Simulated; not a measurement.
# Timings for CH6AlSi2: MP2 and CCSD(T)

CH6AlSi2 has 10 atoms, and is taken here with a charge of +1 and with spin multiplicity 1. A run at the CCSD(T)/def2-SVP level (98 basis functions) needed 7.2 s, on 1 thread of an Intel Xeon at 2.7 GHz.

Neighbour distances include: Si–Si 2.62 Å, Al–Si 2.40 to 2.65 Å, Si–C 1.89 to 1.90 Å, Si–H 1.47 to 1.50 Å. Single points, run with an electronic-structure code. Hardware for each run: 1 thread of an Intel Xeon at 2.7 GHz.
- MP2 (def2-TZVPP, 241 functions; 16 frozen orbitals): 14 s; energy −861.36127 hartree, correlation energy −0.47072 hartree
- CCSD(T) (def2-SVP, 98 functions; 16 frozen orbitals): 7.2 s; energy −861.01199 hartree, correlation energy −0.45644 hartree

No cost ratio is given, since the runs differ in settings.

The CCSD(T)/def2-SVP run was launched with `dft run input.yaml --threads 1 --pin off --max-ram 2610MiB --events-out events.jsonl --progress --plain --runs-dir runs`.

Times are wall-clock times, each measured once on a host shared with other jobs, which makes it rough. The times of the program are those of a development build of December 2026. Unless noted, its times include a search for a lower state from other starts. Results belong to these settings; their convergence is not shown here.
